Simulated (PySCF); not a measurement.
# LuH5O: results and run times by method

LuH5O has 7 atoms, and is taken here as neutral and with spin multiplicity 1. A run at the r²SCAN level (120 basis functions) needed 10 s in PySCF, on 2 threads of an Arm Neoverse V2, building on an earlier run.

Neighbour distances: Lu–O 2.27 Å, Lu–H 1.95 to 2.70 Å, O–H 0.97 Å. Single points with forces, computed with PySCF 2.14.0. Settings: Lu def2-SVP with ECP28, H def2-SVP, O def2-SVP (120 functions); density fitting; started from an earlier run. Hardware for each run: 2 threads of an Arm Neoverse V2.

| Method | Energy (hartree) | HOMO–LUMO gap (eV) | Dipole (D) | Wall time |
| --- | --- | --- | --- | --- |
| BP86 | −1314.96633 | 3.83 | 5.15 | 7.0 s |
| r²SCAN | −1313.68079 | 4.58 | 5.18 | 10 s |

No cost ratio is given, because of a start from an earlier run.

The r²SCAN run was launched with `OMP_NUM_THREADS=2 python run.py`.

Each time is the wall time of a single run on a host shared with other jobs, which makes it rough. Results belong to these settings; their convergence is not shown here.
